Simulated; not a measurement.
# How long does CCSD(T) take for MgAlPNH2?

MgAlPNH2 has 6 atoms, and is taken here with a charge of +1 and with spin multiplicity 1. A run at the CCSD(T)/def2-TZVP level (149 basis functions) needed 97 s, on 1 thread of an AMD EPYC (Zen 3). Every run below took under five minutes.

Neighbour distances include: Al–P 2.30 Å, Mg–P 2.64 Å, P–N 1.74 Å, Al–N 1.79 Å. Single points, run with an electronic-structure code. Each one ran with 1 thread of an AMD EPYC (Zen 3).

| Method | Basis | Energy (hartree) | Correlation energy (hartree) | HOMO–LUMO gap (eV) | Wall time | Notes |
| --- | --- | --- | --- | --- | --- | --- |
| PBE0 | def2-TZVPD (176 functions) | −839.20298 | – | 2.88 | 25 s | also forces |
| CCSD(T) | def2-TZVP (149 functions) | −838.34558 | −0.66065 | – | 97 s | 12 frozen orbitals |

No cost ratio is given, since the runs differ in settings.

Another geometry was used too. Neighbour distances include: Al–P 2.32 Å, Mg–P 2.43 Å, P–N 1.76 Å, Al–N 1.80 Å. Single point, run with an electronic-structure code. Settings: def2-SVP (78 functions); no search from other starts. r²SCAN-D4 took 6.6 s on 1 thread of an AMD EPYC (Zen 3). Result: energy −839.15576 hartree.

A busy host probably lengthened the run of r²SCAN-D4.

The CCSD(T)/def2-TZVP run was launched with `dft run input.yaml --threads 1 --pin off --max-ram 2610MiB --events-out events.jsonl --progress --plain --runs-dir runs`.

Times are wall-clock times, each measured once on a host shared with other jobs, which makes it rough. The program was a development build of December 2026, and later builds may differ in speed. Unless noted, its times include a search for a lower state from other starts. Results belong to these settings; their convergence is not shown here.
